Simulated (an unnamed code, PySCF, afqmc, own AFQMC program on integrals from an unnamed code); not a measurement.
# The cost of calculations on C2H2

C2H2 has 4 atoms, and is taken here as neutral and with spin multiplicity 1. A run at the CCSDT(Q)/cc-pVTZ level (88 basis functions) needed 32 s in the unnamed code, on one NVIDIA H100 GPU and 2 threads of an AMD EPYC 7R13 (Zen 3).

Neighbour distances: C–C 1.29 Å, C–H 1.09 Å. Single points, run with the unnamed code. Settings: cc-pVTZ (88 functions); unrestricted.

| Method | Energy (hartree) | Correlation energy (hartree) | Wall time | Hardware | Notes |
| --- | --- | --- | --- | --- | --- |
| PBE | −77.17755 | – | 1.1 s | 1 thread, AMD EPYC 7R13 (Zen 3) |  |
| r²SCAN | −77.23389 | – | 3.7 s | 1 thread, AMD EPYC 7R13 (Zen 3) |  |
| HF | −76.79456 | – | 1.4 s | 1 thread, AMD EPYC 7R13 (Zen 3) |  |
| B3LYP | −77.29418 | – | 1.3 s | 1 thread, AMD EPYC 7R13 (Zen 3) |  |
| PBE0 | −77.18404 | – | 2.0 s | 1 thread, AMD EPYC 7R13 (Zen 3) |  |
| ωB97M-V | −77.25578 | – | 2.9 s | 1 thread, AMD EPYC 7R13 (Zen 3) |  |
| PBE-QIDH | −77.16799 | – | 3.1 s | 1 thread, AMD EPYC 7R13 (Zen 3) | 2 frozen orbitals |
| RPA@PBE | −77.27264 | −0.49877 | 1.6 s | 1 thread, AMD EPYC 7R13 (Zen 3) | 2 frozen orbitals |
| CCSD(T) | −77.11652 | −0.32196 | 17 s | 1 × NVIDIA H100 + 2 threads, AMD EPYC 7R13 (Zen 3) | 2 frozen orbitals |
| CCSDT(Q) | −77.11830 | −0.32374 | 32 s | 1 × NVIDIA H100 + 2 threads, AMD EPYC 7R13 (Zen 3) | 2 frozen orbitals |

No ratio to PBE is drawn for the higher levels, because of different hardware or searches for a lower state. ⟨S²⟩ of the unrestricted determinant reaches 0.16, against 0.00 for a pure spin state. CCSDT(Q) lies 1.78 millihartree below CCSD(T). The T1 diagnostic reaches 0.058, so coupled cluster is less dependable here than usual. A busy host probably lengthened the runs of CCSD(T) and CCSDT(Q).

Another geometry was used too. Neighbour distances: C–C 1.30 Å, C–H 1.10 Å. Single points, run with PySCF 2.14.0 (with in-house routines). Each run used 1 thread of an Arm Neoverse V1.

| Method | Basis | Energy (hartree) | Correlation energy (hartree) | HOMO–LUMO gap (eV) | Dipole (D) | Notes |
| --- | --- | --- | --- | --- | --- | --- |
| HF | jun-cc-pV(T+d)Z (106 functions) | −76.79394 | – | 12.67 | 2.38 | density fitting |
| ωB97X-D3(BJ) | ma-def2-TZVP (82 functions) | −77.32580 | – | 10.72 | 2.48 | density fitting |
| MP2 | jun-cc-pV(T+d)Z (106 functions) | −77.07782 | −0.28385 | – | – | 2 frozen orbitals |
| CCSD(T) | jun-cc-pV(T+d)Z (106 functions) | −77.11883 | −0.32487 | – | – | 2 frozen orbitals |

No ratio to HF/jun-cc-pV(T+d)Z is drawn for ωB97X-D3(BJ)/ma-def2-TZVP, MP2/jun-cc-pV(T+d)Z or CCSD(T)/jun-cc-pV(T+d)Z, since the runs differ in settings. MP2/jun-cc-pV(T+d)Z gives 87 % of the correlation energy of CCSD(T)/jun-cc-pV(T+d)Z.

Neighbour distances: C–C 1.29 Å, C–H 1.09 Å. The geometry need not be a minimum. Single point, run with afqmc (an in-house AFQMC program). Settings: cc-pVDZ (38 functions); unrestricted; 10 correlated electrons; integrals made beforehand. AFQMC/HF (phaseless, with the HF trial state; statistical error 2.77 millihartree) result: energy −77.04935 hartree.

The CCSDT(Q)/cc-pVTZ run was launched with `dft run in.yaml --threads 2 --pin off --events-out ev --progress --plain --max-ram 24576MiB --backend cuda --devices 0, --max-vram 18GiB`.

Times are wall-clock times, each measured once on a host shared with other jobs, which makes it rough. Other jobs may have used the GPU too. The unnamed code was a development build of December 2026, and later builds may differ in speed. Unless noted, its times include a search for a lower state from other starts. The results hold for the settings shown, and need not be converged.
